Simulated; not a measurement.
# Timings for GdSn: PBE and HSE06

The system is a crystal of composition GdSn. A run at the HSE06 level (2 atoms, 6×6×6 k mesh) finished in 84 s, on 2 threads of an Arm Neoverse V2, building on an earlier run. Every run below took under five minutes.

Cell: 2 atoms, space group Pm-3m, edges of 3.825 Å, angles of 90°, 27.97 Å³ per atom. Single points with forces, stress and populations, run with an electronic-structure code. Settings: plane waves to 420 eV with PAW. Hardware for each run: 2 threads of an Arm Neoverse V2.

| Method | k mesh | Gap (eV) | Pressure (GPa) | Net moment (μB) | Wall time | Notes |
| --- | --- | --- | --- | --- | --- | --- |
| PBE+U | 8×8×8 | none | 2.7 | – | 4.8 s | U = 6 eV on Gd; no spin polarisation |
| HSE06 | 6×6×6 | none | −0.4 | 7.34 | 84 s | spin-polarised; started from an earlier run; also fields on a grid |

No ratio is drawn from the two times, since the runs differ in settings.

The HSE06 run was launched with `dft run input.yaml --threads 2 --pin off --max-ram 2662MiB --backend cpu --events-out ev --progress --plain --runs-dir out`.

Times are wall-clock times, each measured once on a host shared with other jobs, which makes it rough. The program was a development build of December 2026, and later builds may differ in speed. With spin, its times can include a search for a lower state. The results hold for the settings shown, and need not be converged.
